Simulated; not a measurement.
Timings for CH6FGeN: wPBEh and PBE0

CH6FGeN has 10 atoms, and is taken here with a charge of −1 and with spin multiplicity 2. A run at the PBE0/def2-TZVPD level (222 basis functions) needed 9.0 s, on 2 threads of an Arm Neoverse V2. Every run below took under a minute.

Neighbour distances include: Ge–F 1.76 Å, Ge–N 1.81 Å, Ge–C 1.93 Å, Ge–H 1.53 Å. Single point, computed with an electronic-structure code. Settings: def2-TZVPD (222 functions); unrestricted; no search from other starts. PBE0 took 9.0 s on 2 threads of an Arm Neoverse V2. Result: energy −2272.95115 hartree.

Another geometry was used too. Neighbour distances include: Ge–F 1.76 Å, Ge–N 1.82 Å, Ge–C 1.93 Å, Ge–H 1.53 Å. Single point with forces, computed with an electronic-structure code. Settings: 6-31G* (86 functions); restricted open-shell. wPBEh took 12 s on 4 threads of an Arm Neoverse V1. Result: energy −2272.50666 hartree.

The PBE0/def2-TZVPD run was launched with:
    dft run input.yaml --threads 2 --pin off --max-ram 4350MiB --events-out events.jsonl --progress --plain --runs-dir runs

Each time is the wall time of a single run on a host shared with other jobs, which makes it rough. The times of the program are those of a development build of December 2026. Unless noted, its times include a search for a lower state from other starts. The results hold for the settings shown, and need not be converged.
